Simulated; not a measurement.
# What LDA and r²SCAN cost for YSn

The system is a crystal of composition YSn. A run at the r²SCAN level (2 atoms, 10×10×10 k mesh) needed 4.5 s, on 2 threads of an Arm Neoverse V2. Every run below took under ten seconds.

Cell: 2 atoms, space group Pm-3m, edges of 3.799 Å, angles of 90°, 27.42 Å³ per atom. Single points with forces, stress and populations, computed with an electronic-structure code. Settings: a 10×10×10 k mesh; no spin polarisation. Each one ran with 2 threads of an Arm Neoverse V2.
- LDA (plane waves to 420 eV with PAW): 1.7 s; no gap, pressure −4.6 GPa
- PBEsol (plane waves to 420 eV with PAW): 1.8 s; no gap, pressure −2.7 GPa
- r²SCAN (plane waves to 500 eV with PAW; also fields on a grid): 4.5 s; no gap, pressure −0.3 GPa

No ratio to LDA is drawn for r²SCAN, since the runs differ in settings.

The r²SCAN run was launched with `dft run input.yaml --threads 2 --pin off --max-ram 2662MiB --backend cpu --events-out ev --progress --plain --runs-dir out`.

Each time is the wall time of a single run on a host shared with other jobs, which makes it rough. The program was a development build of December 2026, and later builds may differ in speed. The results hold for the settings shown, and need not be converged.
